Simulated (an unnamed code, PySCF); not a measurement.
# The cost of calculations on C2H12Si4

C2H12Si4 (SMILES [SiH3][Si]1([SiH3])CC[SiH2]1) has 18 atoms, and is taken here as neutral and with spin multiplicity 1.

Neighbour distances include: Si–Si 2.33 to 2.36 Å, Si–C 1.92 to 1.95 Å, C–C 1.54 Å, Si–H 1.46 to 1.47 Å. Single points, run with the unnamed code. Each one ran with 4 threads of an Arm Neoverse V1.
- r²SCAN-D4 (def2-SVP, 160 functions; no search from other starts): 2.9 s; energy −1240.79807 hartree
- HF (STO-3G, 58 functions): 0.26 s; energy −1224.25394 hartree

No cost ratio is given, since the runs differ in settings.

Another geometry was used too. Neighbour distances include: Si–Si 2.33 to 2.37 Å, Si–C 1.92 to 1.95 Å, C–C 1.54 Å, Si–H 1.46 to 1.47 Å. NMR calculation with field gradients and fields on a grid, computed with PySCF 2.14.0 (with in-house routines). Settings: pcSseg-1 (190 functions); density fitting; PBE0. Result: mean C shielding 174.4 ppm, mean H shielding 28.51 ppm, HOMO–LUMO gap 6.68 eV.

The r²SCAN-D4/def2-SVP run was launched with `dft run input.yaml --threads 4 --pin off --max-ram 7830MiB --events-out events.jsonl --progress --plain --runs-dir runs`.

Times are wall-clock times, each measured once on a shared host, where other jobs can slow it. The times of the unnamed code are those of a development build of December 2026. Unless noted, its times include a search for a lower state from other starts. Results belong to these settings; their convergence is not shown here.
